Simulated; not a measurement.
# The cost of calculations on MgAl95N96

The system is a supercell of composition MgAl95N96 with a charge of −1 per cell. A run at the HSE06 level (192 atoms, 1×1×1 shifted k mesh) needed 2.2 min, on one NVIDIA GB300 GPU and 8 threads of an Arm Neoverse V2. Every run below took under five minutes.

Cell: 192 atoms, edges of 12.455, 16.180 and 9.967 Å, angles of 90°, 10.46 Å³ per atom. Single point with forces, populations and analysis of states, run with an electronic-structure code. Settings: plane waves to 420 eV with PAW; a 1×1×1 shifted k mesh; no spin polarisation; symmetry off. HSE06 took 2.2 min on one NVIDIA GB300 GPU and 8 threads of an Arm Neoverse V2. Result: gap 5.96 eV, largest force 0.057 eV/Å.

Starting cell: 192 atoms, edges of 12.455, 16.180 and 9.967 Å, angles of 90°, 10.46 Å³ per atom. Its atoms' positions may differ from those above. Relaxation of the atoms, computed with an electronic-structure code. Further output: populations. Settings: plane waves to 420 eV with PAW; a 1×1×1 shifted k mesh; no spin polarisation; symmetry off. PBEsol took 7.3 s on one NVIDIA GB200 GPU and 8 threads of an Arm Neoverse V2. Result: gap 4.50 eV.

Each time is the wall time of a single run on a host shared with other jobs, which makes it rough. Other jobs may have used the GPU too. The program was a development build of December 2026, and later builds may differ in speed. Gaps lie between the cell's highest filled and lowest empty level on the k mesh. Results belong to these settings; their convergence is not shown here.
